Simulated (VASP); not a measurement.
# Timings for CeCd: PBE, r²SCAN and more

The system is a crystal of composition CeCd. A run at the r²SCAN level (4 atoms, 5×5×5 k mesh) finished in 43 min in VASP, with 1 MPI rank on an AMD EPYC 9R14 (Zen 4).

Cell: 2 atoms, space group Pm-3m, edges of 3.860 Å, angles of 90°, 28.76 Å³ per atom. Single points with populations, run with VASP 6.6.1. Settings: plane waves to 500 eV with PAW (Cd, Ce).
- PBE+SOC (9×9×9 mesh; noncollinear spin): 8.0 min with 1 MPI rank on an AMD EPYC 7R13 (Zen 3); pressure −0.1 GPa
- PBEsol (6×6×6 mesh; spin-polarised; also fields on a grid): 35 s with 1 MPI rank on an Intel Xeon Platinum 8488C (Sapphire Rapids); no gap, pressure −3.5 GPa, net moment 1.46 μB

No cost ratio is given, since the runs differ in hardware and settings. A busy host probably lengthened the run of PBE+SOC.

Another cell: 4 atoms, space group Pm-3m, edges of 5.548 Å, angles of 60°, 30.19 Å³ per atom. Single point with populations, run with VASP 6.6.1. Settings: plane waves to 800 eV with PAW (Cd, Ce); a 5×5×5 k mesh; spin-polarised. r²SCAN took 43 min with 1 MPI rank on an AMD EPYC 9R14 (Zen 4). Result: no gap, pressure −2.6 GPa.

The time of r²SCAN includes a first step with PBE, which took 3.5 min.

Each step of the r²SCAN run was launched with `mpirun -np 1 vasp_std > vasp.out`.

Each time is the wall time of a single run on a host shared with other jobs, which makes it rough. Some runs may not have reached the lowest state. Results belong to these settings; their convergence is not shown here.
